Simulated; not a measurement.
# C3H5BO: results and run times by method

C3H5BO has 10 atoms, and is taken here with a charge of +1 and with spin multiplicity 2. A run at the CCSD(T)/cc-pVDZ level (95 basis functions) needed 2.0 min, on 1 thread of an Arm Neoverse V2. Every run below took under five minutes.

Neighbour distances include: C–O 1.20 Å, C–C 1.53 Å, B–C 1.58 Å, C–H 1.09 to 1.10 Å. Single points, run with an electronic-structure code. Settings: cc-pVDZ (95 functions); unrestricted. Each one ran with 1 thread of an Arm Neoverse V2.

| Method | Energy (hartree) | Correlation energy (hartree) | Wall time | Notes |
| --- | --- | --- | --- | --- |
| PBE | −216.75419 | – | 12 s |  |
| SVWN5 | −215.10711 | – | 6.9 s |  |
| r²SCAN | −216.90648 | – | 27 s |  |
| HF | −215.73560 | – | 6.3 s |  |
| B3LYP | −217.02847 | – | 15 s |  |
| PBE0 | −216.77287 | – | 15 s |  |
| ωB97M-V | −216.93390 | – | 2.2 min |  |
| B2PLYP | −216.79690 | – | 19 s | 5 frozen orbitals |
| MP2 | −216.33882 | −0.60323 | 5.7 s | 5 frozen orbitals |
| CCSD(T) | −216.42111 | −0.68551 | 2.0 min | 5 frozen orbitals |

No ratio to PBE is drawn for the higher levels, because of different settings or searches for a lower state. MP2 gives 88 % of the correlation energy of CCSD(T).

The CCSD(T) run was launched with `dft run molecule.yaml --threads 1 --pin off --max-ram 2610MiB --events-out events.jsonl --progress --plain --runs-dir runs`.

Each time is the wall time of a single run on a host shared with other jobs, which makes it rough. The times of the program are those of a development build of December 2026. Unless noted, its times include a search for a lower state from other starts. The results hold for the settings shown, and need not be converged.
